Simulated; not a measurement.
# C5H4ClN: results and run times by method

C5H4ClN (SMILES CC1(C#N)C=C1Cl) has 11 atoms, and is taken here as neutral and with spin multiplicity 1. A run at the r²SCAN-D4/def2-SVP level (122 basis functions) needed 2.7 s, on 2 threads of an Intel Xeon at 2.7 GHz.

Neighbour distances: C–Cl 1.67 Å, C–N 1.15 Å, C–C 1.30 to 1.53 Å, C–H 1.06 to 1.09 Å. Single points, computed with an electronic-structure code. Hardware for each run: 2 threads of an Intel Xeon at 2.7 GHz.

| Method | Basis | Energy (hartree) | Wall time | Notes |
| --- | --- | --- | --- | --- |
| r²SCAN-D4 | def2-SVP (122 functions) | −707.27432 | 2.7 s | no search from other starts |
| HF | STO-3G (43 functions) | −697.52772 | 0.30 s |  |

No cost ratio is given, since the runs differ in settings.

The r²SCAN-D4/def2-SVP run was launched with `dft run input.yaml --threads 2 --pin off --max-ram 4350MiB --events-out events.jsonl --progress --plain --runs-dir runs`.

Times are wall-clock times, each measured once on a host shared with other jobs, which makes it rough. The program was a development build of December 2026, and later builds may differ in speed. Unless noted, its times include a search for a lower state from other starts. Results belong to these settings; their convergence is not shown here.
